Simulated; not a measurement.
# How long does MP2 take for C4Ti4?

C4Ti4 has 8 atoms, and is taken here as neutral and with spin multiplicity 1. A run at the MP2/def2-TZVP level (304 basis functions) needed 4.5 min, on 4 threads of an Arm Neoverse V1, building on an earlier run. Every run below took under five minutes.

Neighbour distances: Ti–Ti 2.51 to 3.62 Å, Ti–C 1.88 to 2.37 Å, C–C 1.40 to 1.46 Å. Single points, run with an electronic-structure code. Settings: no search from other starts. Each one ran with 4 threads of an Arm Neoverse V1.

| Method | Basis | Energy (hartree) | Correlation energy (hartree) | HOMO–LUMO gap (eV) | Dipole (D) | Wall time | Notes |
| --- | --- | --- | --- | --- | --- | --- | --- |
| PBE-D4 | def2-TZVP (304 functions) | −3549.14949 | – | 0.36 | – | 12 s | started from an earlier run |
| r²SCAN-D4 | def2-TZVP (304 functions) | −3549.95564 | – | 0.57 | 2.66 | 32 s | started from an earlier run; also forces |
| HF | def2-TZVP (304 functions) | −3544.66941 | – | 5.81 | – | 73 s | started from an earlier run |
| B3LYP-D4 | 6-31G (144 functions) | −3549.78548 | – | 1.53 | – | 15 s |  |
| HSE06-D4 | def2-TZVP (304 functions) | −3549.08035 | – | 1.18 | – | 30 s | started from an earlier run |
| PBE0-D4 | def2-TZVP (304 functions) | −3549.11795 | – | 1.91 | – | 36 s | started from an earlier run |
| MP2 | def2-TZVP (304 functions) | −3547.01611 | −2.34663 | – | – | 4.5 min | 24 frozen orbitals; started from an earlier run |

No ratio to PBE-D4/def2-TZVP is drawn for the higher levels, because of different settings or a start from an earlier run.

The MP2/def2-TZVP run was launched with `dft run in.yaml --threads 4 --pin off --events-out ev --progress --plain --max-ram 6963MiB`.

Each time is the wall time of a single run on a host shared with other jobs, which makes it rough. The program was a development build of December 2026, and later builds may differ in speed. The results hold for the settings shown, and need not be converged.
